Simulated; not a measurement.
The cost of calculations on Li4H4

Li4H4 has 8 atoms, and is taken here as neutral and with spin multiplicity 1. A run at the CCSD(T)/def2-TZVPD level (104 basis functions) took 2.0 s, on 4 threads of an Arm Neoverse V2, building on an earlier run. Every run below took under ten seconds.

Neighbour distances: Li–Li 3.00 Å, Li–H 1.68 to 1.69 Å. Single points, run with an electronic-structure code. Settings: no search from other starts. Each one ran with 4 threads of an Arm Neoverse V2.

Method     Basis                       Energy (hartree)  Correlation energy (hartree)  HOMO–LUMO gap (eV)  Wall time  Notes
PBE-D4     def2-TZVP (80 functions)    −32.40192         –                             4.65                0.50 s     started from an earlier run; also forces
revPBE-D4  def2-TZVP (80 functions)    −32.51546         –                             4.73                0.40 s     started from an earlier run
B97M-V     def2-TZVP (80 functions)    −32.65152         –                             5.15                2.0 s      started from an earlier run
r²SCAN-D4  def2-TZVP (80 functions)    −32.48257         –                             5.37                0.90 s     started from an earlier run
HF         6-31G (44 functions)        −32.13351         –                             10.91               0.15 s
B3LYP-D4   def2-TZVP (80 functions)    −32.57042         –                             6.10                0.50 s     started from an earlier run
HSE06-D4   def2-TZVP (80 functions)    −32.42034         –                             5.70                0.50 s     started from an earlier run
ωB97M-V    def2-TZVP (80 functions)    −32.46308         –                             9.79                1.8 s      started from an earlier run
MP2        def2-TZVP (80 functions)    −32.36686         −0.21137                      –                   0.20 s     no frozen orbitals; started from an earlier run
RPA@PBE    def2-TZVP (80 functions)    −32.62090         −0.47875                      –                   0.70 s     no frozen orbitals; started from an earlier run
CCSD(T)    def2-TZVPD (104 functions)  −32.42913         −0.27030                      –                   2.0 s      no frozen orbitals; started from an earlier run

No ratio to PBE-D4/def2-TZVP is drawn for the higher levels, since the runs differ in settings.

The CCSD(T)/def2-TZVPD run was launched with:
    dft run in.yaml --threads 4 --pin off --events-out ev --progress --plain --max-ram 3916MiB

Times are wall-clock times, each measured once on a host shared with other jobs, which makes it rough. The program was a development build of December 2026, and later builds may differ in speed. The results hold for the settings shown, and need not be converged.
